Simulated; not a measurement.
# CH5ClN2OW: results and run times by method

CH5ClN2OW (SMILES C[N]=[W]([NH2])(=[O])[Cl]) has 11 atoms, and is taken here as neutral and with spin multiplicity 1. A run at the CCSD(T)/def2-SVP level (131 basis functions) finished in 35 s, on 4 threads of an Arm Neoverse V2. Every run below took under a minute.

Neighbour distances include: W–Cl 2.30 Å, W–O 1.71 Å, W–N 1.75 to 1.94 Å, C–N 1.42 Å. Single points, computed with an electronic-structure code. Settings: core potential. Hardware for each run: 4 threads of an Arm Neoverse V2.

| Method | Basis | Energy (hartree) | Correlation energy (hartree) | HOMO–LUMO gap (eV) | Dipole (D) | Wall time | Notes |
| --- | --- | --- | --- | --- | --- | --- | --- |
| LDA | def2-TZVPP (292 functions) | −750.06537 | – | 4.09 | – | 2.2 s |  |
| revPBE-D4 | def2-TZVPP (292 functions) | −753.40209 | – | 4.16 | – | 3.7 s |  |
| B97M-V | def2-TZVPP (292 functions) | −753.28267 | – | 4.63 | – | 18 s |  |
| r²SCAN-D4 | def2-TZVPP (292 functions) | −753.34008 | – | 4.51 | 3.54 | 9.5 s | also forces |
| HSE06-D4 | def2-TZVPP (292 functions) | −753.00833 | – | 5.46 | – | 6.5 s |  |
| PBE0-D4 | def2-TZVPP (292 functions) | −753.02782 | – | 6.23 | – | 6.0 s |  |
| r²SCANh-D4 | def2-TZVPP (292 functions) | −753.29282 | – | 5.29 | – | 11 s |  |
| PBE-QIDH | def2-TZVPP (292 functions) | −752.80991 | – | – | – | 12 s | 9 frozen orbitals |
| MP2 | def2-TZVPP (292 functions) | −752.22746 | −1.55084 | – | – | 7.5 s | 9 frozen orbitals |
| RPA@PBE | def2-TZVPP (292 functions) | −752.86571 | −2.28099 | – | – | 15 s | 9 frozen orbitals |
| CCSD(T) | def2-SVP (131 functions) | −751.44317 | −1.23141 | – | – | 35 s | 9 frozen orbitals |

At the same numerical settings on the same kind of machine, PBE-QIDH/def2-TZVPP took about 5.5 times as long as LDA/def2-TZVPP, MP2/def2-TZVPP about 3.4 times and RPA@PBE/def2-TZVPP about 6.6 times. No ratio to LDA/def2-TZVPP is drawn for r²SCAN-D4/def2-TZVPP or CCSD(T)/def2-SVP, since the runs differ in settings.

The CCSD(T)/def2-SVP run was launched with `dft run in.yaml --threads 4 --pin off --events-out ev --progress --plain --max-ram 11315MiB`.

Times are wall-clock times, each measured once on a host shared with other jobs, which makes it rough. The program was a development build of December 2026, and later builds may differ in speed. Unless noted, its times include a search for a lower state from other starts. The results hold for the settings shown, and need not be converged.
